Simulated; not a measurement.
# What PBE and CCSD(T) cost for N2HO

N2HO (SMILES N#N.[OH-]) has 4 atoms, and is taken here with a charge of −1 and with spin multiplicity 1. A run at the CCSD(T)/def2-TZVPPD level (131 basis functions) finished in 11 s, on 2 threads of an Arm Neoverse V1.

Neighbour distances: N–N 1.09 Å, O–H 0.96 Å. No bond of normal length joins HO and N2, which come within 2.69 Å. Single points, run with an electronic-structure code. Hardware for each run: 2 threads of an Arm Neoverse V1.

| Method | Basis | Energy (hartree) | Correlation energy (hartree) | Wall time | Notes |
| --- | --- | --- | --- | --- | --- |
| BLYP-D4 | def2-TZVPPD (131 functions) | −185.40119 | – | 0.85 s |  |
| PBE-D4 | def2-TZVPPD (131 functions) | −185.21953 | – | 0.70 s |  |
| B97M-V | def2-TZVPPD (131 functions) | −185.36688 | – | 2.3 s |  |
| r²SCAN-D4 | def2-TZVPPD (131 functions) | −185.31289 | – | 1.4 s |  |
| HF | STO-3G (16 functions) | −181.56254 | – | 0.05 s |  |
| B3LYP-D4 | def2-TZVPPD (131 functions) | −185.41985 | – | 1.0 s |  |
| HSE06-D4 | def2-TZVPPD (131 functions) | −185.19211 | – | 1.0 s |  |
| ωB97M-V | def2-TZVPPD (131 functions) | −185.36429 | – | 3.0 s |  |
| B2PLYP | def2-TZVPPD (131 functions) | −185.29535 | – | 1.6 s | 3 frozen orbitals |
| MP2 | def2-QZVPPD (225 functions) | −185.11551 | −0.70356 | 3.5 s | 3 frozen orbitals |
| CCSD(T) | def2-TZVPPD (131 functions) | −185.08885 | −0.68389 | 11 s | 3 frozen orbitals |

At the same numerical settings on the same kind of machine, ωB97M-V/def2-TZVPPD took about 1.3 times as long as B97M-V/def2-TZVPPD, B2PLYP/def2-TZVPPD about 0.69 times and CCSD(T)/def2-TZVPPD about 4.7 times. A ratio under one can come from fewer iterations or a quieter host. No ratio to B97M-V/def2-TZVPPD is drawn for MP2/def2-QZVPPD, since the runs differ in settings.

The CCSD(T)/def2-TZVPPD run was launched with `dft run in.yaml --threads 2 --pin off --events-out ev --progress --plain --max-ram 5222MiB`.

Each time is the wall time of a single run on a shared host, where other jobs can slow it. The times of the program are those of a development build of December 2026. Unless noted, its times include a search for a lower state from other starts. Results belong to these settings; their convergence is not shown here.
